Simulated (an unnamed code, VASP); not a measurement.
What r²SCAN cost for Ta9N9

The system is a slab of composition Ta9N9. A relaxation of the atoms at the r²SCAN+rVV10 level (18 atoms, 16×16×1 k mesh) needed 7.5 min in the unnamed code, on 4 threads of an Intel Xeon Platinum 8375C (Ice Lake).

Starting cell: 18 atoms, edges of 3.102, 3.102 and 31.548 Å, angles of 90°. Relaxation of the atoms, computed with the unnamed code. Further output: fields on a grid. Settings: plane waves to 500 eV with PAW (an earlier set); a 16×16×1 k mesh; no spin polarisation. r²SCAN+rVV10 took 7.5 min on 4 threads of an Intel Xeon Platinum 8375C (Ice Lake). Result: no gap.

Another structure of this composition: 18 atoms, edges of 3.123, 3.123 and 31.665 Å, angles of 90°. Single point with forces, stress and fields on a grid, run with VASP 6.6.1. Settings: plane waves to 520 eV with PAW (N, Ta_pv); a 12×12×1 k mesh; no spin polarisation; PBE. Result: no gap, largest force 0.030 eV/Å.

The r²SCAN+rVV10 run was launched with:
    dft run input.yaml --threads 4 --pin off --max-ram 10240MiB --backend cpu --events-out ev --progress --plain --runs-dir out

Times are wall-clock times, each measured once on a shared host, where other jobs can slow it. The unnamed code was a development build of December 2026, and later builds may differ in speed. The results hold for the settings shown, and need not be converged.
